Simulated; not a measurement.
# CH7BrO2Si2: results and run times by method

CH7BrO2Si2 (SMILES CO[Si](O)([SiH3])Br) has 13 atoms, and is taken here as neutral and with spin multiplicity 1. A run at the CCSD(T)/def2-TZVPP level (323 basis functions) took 7.0 s, on one NVIDIA H100 GPU and 2 threads of an AMD EPYC 7R13 (Zen 3).

Neighbour distances include: Si–Br 2.25 Å, Si–Si 2.33 Å, Si–O 1.63 Å, C–O 1.41 Å. Single points, run with an electronic-structure code. Each run used one NVIDIA H100 GPU and 2 threads of an AMD EPYC 7R13 (Zen 3).

| Method | Basis | Energy (hartree) | Correlation energy (hartree) | HOMO–LUMO gap (eV) | Dipole (D) | Wall time | Notes |
| --- | --- | --- | --- | --- | --- | --- | --- |
| PBE-D4 | def2-TZVPP (323 functions) | −3345.25219 | – | 5.83 | 1.46 | 2.8 s | also forces |
| r²SCAN-D4 | def2-TZVPP (323 functions) | −3345.98787 | – | 6.41 | 1.51 | 3.1 s | also forces |
| B3LYP-D4 | def2-TZVPP (323 functions) | −3346.24374 | – | 7.55 | 1.50 | 3.9 s | also forces |
| PBE0-D4 | def2-TZVPP (323 functions) | −3345.40704 | – | 7.93 | – | 2.8 s |  |
| ωB97X-V | def2-TZVPP (323 functions) | −3345.76191 | – | 12.27 | – | 4.7 s |  |
| B2PLYP | def2-TZVPP (323 functions) | −3345.38954 | – | – | – | 2.6 s | 22 frozen orbitals |
| MP2 | def2-QZVPP (610 functions) | −3343.83623 | −1.55480 | – | – | 5.0 s | 22 frozen orbitals |
| CCSD(T) | def2-TZVPP (323 functions) | −3343.46392 | −1.25939 | – | – | 7.0 s | 22 frozen orbitals |

No ratio to PBE-D4/def2-TZVPP is drawn for the higher levels, because of different settings or a GPU on a shared host.

The CCSD(T)/def2-TZVPP run was launched with `dft run in.yaml --threads 2 --pin off --events-out ev --progress --plain --max-ram 20480MiB --backend cuda --devices 0, --max-vram 18GiB`.

Times are wall-clock times, each measured once on a shared host, where other jobs can slow it. Other jobs may have used the GPU too. The program was a development build of December 2026, and later builds may differ in speed. Unless noted, its times include a search for a lower state from other starts. Results belong to these settings; their convergence is not shown here.
